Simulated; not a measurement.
# C2H4BS: results and run times by method

C2H4BS has 8 atoms, and is taken here with a charge of −1 and with spin multiplicity 1. A run at the CCSD(T)/def2-TZVPPD level (230 basis functions) finished in 3.4 min, on 2 threads of an Arm Neoverse N1.

Neighbour distances include: B–S 1.78 Å, C–C 1.32 Å, B–C 1.39 Å, S–H 1.34 to 1.60 Å. Single points, run with an electronic-structure code. Settings: def2-TZVPPD (230 functions). Hardware for each run: 2 threads of an Arm Neoverse N1.
- PBE-D4: 5.0 s; energy −501.29084 hartree
- r²SCAN-D4: 11 s; energy −501.50244 hartree
- B3LYP-D4: 7.0 s; energy −501.63201 hartree
- PBE0-D4: 7.0 s; energy −501.31954 hartree, HOMO–LUMO gap 2.72 eV
- ωB97M-V: 25 s; energy −501.50159 hartree
- CCSD(T) (8 frozen orbitals): 3.4 min; energy −500.86623 hartree, correlation energy −0.72258 hartree

With matching settings and hardware, r²SCAN-D4 took about 2.2 times as long as PBE-D4, ωB97M-V about 5.0 times and CCSD(T) about 41 times. The highest filled level lies above zero in at least one run, where the extra charge is then held only by the finite basis.

The CCSD(T) run was launched with `dft run in.yaml --threads 2 --pin off --events-out ev --progress --plain --max-ram 4352MiB`.

Times are wall-clock times, each measured once on a shared host, where other jobs can slow it. The times of the program are those of a development build of December 2026. Unless noted, its times include a search for a lower state from other starts. Results belong to these settings; their convergence is not shown here.
